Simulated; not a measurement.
# What PBE and CCSD(T) cost for AlBH

AlBH has 3 atoms, and is taken here with a charge of +1 and with spin multiplicity 5, which need not be its ground state. A run at the CCSD(T)/def2-QZVPP level (157 basis functions) took 6.5 s, on 4 threads of an Arm Neoverse V2. Every run below took under ten seconds.

Neighbour distances: Al–B 1.94 Å, B–H 1.19 Å. Single points, run with an electronic-structure code.

| Method | Basis | Energy (hartree) | Correlation energy (hartree) | Wall time | Hardware | Notes |
| --- | --- | --- | --- | --- | --- | --- |
| PBE | 6-31G (24 functions) | −267.08347 | – | 0.52 s | 1 thread, Arm Neoverse V2 | unrestricted |
| r²SCAN | 6-31G (24 functions) | −267.22664 | – | 1.2 s | 1 thread, Arm Neoverse V2 | unrestricted |
| HF | 6-31G (24 functions) | −266.63094 | – | 0.18 s | 1 thread, Arm Neoverse V2 | unrestricted |
| B3LYP | 6-31G (24 functions) | −267.27627 | – | 0.70 s | 1 thread, Arm Neoverse V2 | unrestricted |
| PBE0 | 6-31G (24 functions) | −267.10871 | – | 0.70 s | 1 thread, Arm Neoverse V2 | unrestricted |
| ωB97M-V | 6-31G (24 functions) | −267.21528 | – | 3.3 s | 1 thread, Arm Neoverse V2 | unrestricted |
| B2PLYP | 6-31G (24 functions) | −267.09172 | – | 0.67 s | 1 thread, Arm Neoverse V2 | 6 frozen orbitals; unrestricted |
| MP2 | cc-pVDZ (37 functions) | −266.75529 | −0.06765 | 0.84 s | 1 thread, Arm Neoverse V2 | no frozen orbitals; unrestricted; also forces |
| RPA@PBE | 6-31G (24 functions) | −266.74949 | −0.13311 | 0.85 s | 1 thread, Arm Neoverse V2 | 6 frozen orbitals; unrestricted |
| SC-NEVPT2(6,7) | 6-31G (24 functions) | −266.68584 | – | 0.70 s | 1 thread, Arm Neoverse V2 | restricted open-shell; also forces |
| CCSD(T) | 6-31G (24 functions) | −266.69440 | −0.06346 | 0.45 s | 1 thread, Arm Neoverse V2 | 6 frozen orbitals; unrestricted |
| CCSD(T) | def2-QZVPP (157 functions) | −266.81392 | −0.10374 | 6.5 s | 4 threads, Arm Neoverse V2 | 6 frozen orbitals; unrestricted |
| CCSDT | 6-31G (24 functions) | −266.69558 | −0.06500 | 0.93 s | 1 thread, Arm Neoverse V2 | 6 frozen orbitals; restricted open-shell |
| CCSDT(Q) | 6-31G (24 functions) | −266.69573 | −0.06479 | 1.7 s | 1 thread, Arm Neoverse V2 | 6 frozen orbitals; unrestricted |
| CCSDTQ | 6-31G (24 functions) | −266.69570 | −0.06476 | 6.5 s | 1 thread, Arm Neoverse V2 | 6 frozen orbitals; unrestricted |
| full CI | 6-31G (24 functions) | −266.69565 | – | 1.2 s | 1 thread, Arm Neoverse V2 | 6 frozen orbitals; restricted open-shell |

No ratio to PBE/6-31G is drawn for the higher levels, because of different hardware or settings or searches for a lower state. CCSDTQ/6-31G lies 1.30 millihartree below CCSD(T)/6-31G. The T1 diagnostic reaches 0.055, so coupled cluster is less dependable here than usual.

The CCSD(T)/def2-QZVPP run was launched with `dft run in.yaml --threads 4 --pin off --events-out ev --progress --plain --max-ram 9574MiB`.

Each time is the wall time of a single run on a host shared with other jobs, which makes it rough. The times of the program are those of a development build of December 2026. Unless noted, its times include a search for a lower state from other starts. The results hold for the settings shown, and need not be converged.
